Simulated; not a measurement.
# CH4AlFOSi at 11 levels of theory: results, times and hardware

CH4AlFOSi (SMILES F[CH]1[O][Al]1[SiH3]) has 9 atoms, and is taken here as neutral and with spin multiplicity 1. A run at the CCSD(T)/def2-TZVPP level (233 basis functions) finished in 36 s, on 4 threads of an Intel Xeon Platinum 8581C (Emerald Rapids). Every run below took under a minute.

Neighbour distances include: Al–Si 2.44 Å, Al–O 1.73 Å, Al–C 1.91 Å, C–F 1.37 Å. Single points, run with an electronic-structure code. Each one ran with 4 threads of an Intel Xeon Platinum 8581C (Emerald Rapids).

| Method | Basis | Energy (hartree) | Correlation energy (hartree) | HOMO–LUMO gap (eV) | Dipole (D) | Wall time | Notes |
| --- | --- | --- | --- | --- | --- | --- | --- |
| LDA | def2-TZVPP (233 functions) | −743.83549 | – | 2.58 | – | 0.70 s |  |
| BLYP-D4 | def2-TZVPP (233 functions) | −747.56518 | – | 2.63 | – | 1.0 s |  |
| B97M-V | def2-TZVPP (233 functions) | −747.38952 | – | 2.88 | – | 3.3 s |  |
| r²SCAN-D4 | def2-TZVPP (233 functions) | −747.43018 | – | 2.97 | 3.58 | 1.9 s | also forces |
| HSE06-D4 | def2-TZVPP (233 functions) | −747.10503 | – | 3.73 | – | 1.4 s |  |
| LC-ωPBE | def2-TZVPP (233 functions) | −747.27728 | – | 9.12 | – | 1.2 s |  |
| PBE0-D4 | def2-TZVPP (233 functions) | −747.12732 | – | 4.49 | – | 1.4 s |  |
| B2PLYP | def2-TZVPP (233 functions) | −747.20689 | – | – | – | 2.3 s | 13 frozen orbitals |
| MP2 | def2-QZVPP (431 functions) | −746.35762 | −0.91207 | – | – | 8.5 s | 13 frozen orbitals |
| RPA@PBE | def2-TZVPP (233 functions) | −746.72464 | −1.37969 | – | – | 2.7 s | 13 frozen orbitals |
| CCSD(T) | def2-TZVPP (233 functions) | −746.33156 | −0.91191 | – | – | 36 s | 13 frozen orbitals |

On like hardware and at like settings, B2PLYP/def2-TZVPP took about 2.3 times as long as BLYP-D4/def2-TZVPP, RPA@PBE/def2-TZVPP about 2.7 times and CCSD(T)/def2-TZVPP about 36 times. No ratio to BLYP-D4/def2-TZVPP is drawn for r²SCAN-D4/def2-TZVPP or MP2/def2-QZVPP, since the runs differ in settings.

The CCSD(T)/def2-TZVPP run was launched with `dft run in.yaml --threads 4 --pin off --events-out ev --progress --plain --max-ram 10444MiB`.

Each time is the wall time of a single run on a shared host, where other jobs can slow it. The program was a development build of December 2026, and later builds may differ in speed. Unless noted, its times include a search for a lower state from other starts. The results hold for the settings shown, and need not be converged.
